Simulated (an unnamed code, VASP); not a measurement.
# The cost of calculations on IrC

The system is a crystal of composition IrC. A relaxation of cell and atoms at the r²SCAN level (4 atoms, 12×12×8 k mesh) took 2.2 min in the unnamed code, on 1 thread of an Arm Neoverse V1.

Starting cell: 4 atoms, space group P6_3mc, edges of 3.276, 3.276 and 5.275 Å, angles of 90°, 90° and 120°, 12.26 Å³ per atom. Relaxation of cell and atoms, run with the unnamed code. Settings: plane waves to 500 eV with PAW; a 12×12×8 k mesh; no spin polarisation. r²SCAN took 2.2 min on 1 thread of an Arm Neoverse V1. Result: relaxed volume 12.26 Å³/atom, no gap.

Starting cell: 4 atoms, space group P6_3mc, edges of 3.287, 3.287 and 5.358 Å, angles of 90°, 90° and 120°, 12.53 Å³ per atom. Relaxation of cell and atoms, computed with VASP 6.6.1. Settings: plane waves to 600 eV with PAW (C, Ir); a 12×12×6 k mesh; no spin polarisation; PBE. Result: relaxed volume 12.50 Å³/atom, no gap.

The r²SCAN run was launched with `dft run input.yaml --threads 1 --pin off --max-ram 2560MiB --backend cpu --events-out ev --progress --plain --runs-dir out`.

Times are wall-clock times, each measured once on a host shared with other jobs, which makes it rough. The times of the unnamed code are those of a development build of December 2026. Results belong to these settings; their convergence is not shown here.
